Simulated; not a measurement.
# Timings for CH3BNNa: PBE and r²SCAN

CH3BNNa (SMILES [Na][N]1BC1) has 7 atoms, and is taken here as neutral and with spin multiplicity 1. A geometry optimisation at the r²SCAN-D4/def2-SVP level (72 basis functions) took 38 s, on 1 thread of an Arm Neoverse V2. Every run below took under a minute.

Neighbour distances at the start include: Na–N 2.13 Å, C–N 1.51 Å, B–N 1.37 Å, B–C 1.56 Å. Geometry optimisations, run with an electronic-structure code. Settings: def2-SVP (72 functions). Each one ran with 1 thread of an Arm Neoverse V2.

| Method | Energy (hartree) | Dipole (D) | Wall time |
| --- | --- | --- | --- |
| PBE-D4 | −281.36225 | 8.47 | 7.5 s |
| r²SCAN-D4 | −281.53082 | 9.13 | 38 s |

No ratio is drawn from the two times, because of possibly different numbers of steps.

The r²SCAN-D4 run was launched with `dft run input.yaml --threads 1 --pin off --max-ram 2560MiB --backend cpu --events-out ev --progress --plain --runs-dir out`.

Each time is the wall time of a single run on a shared host, where other jobs can slow it. The program was a development build of December 2026, and later builds may differ in speed. Unless noted, its times include a search for a lower state from other starts. The results hold for the settings shown, and need not be converged.
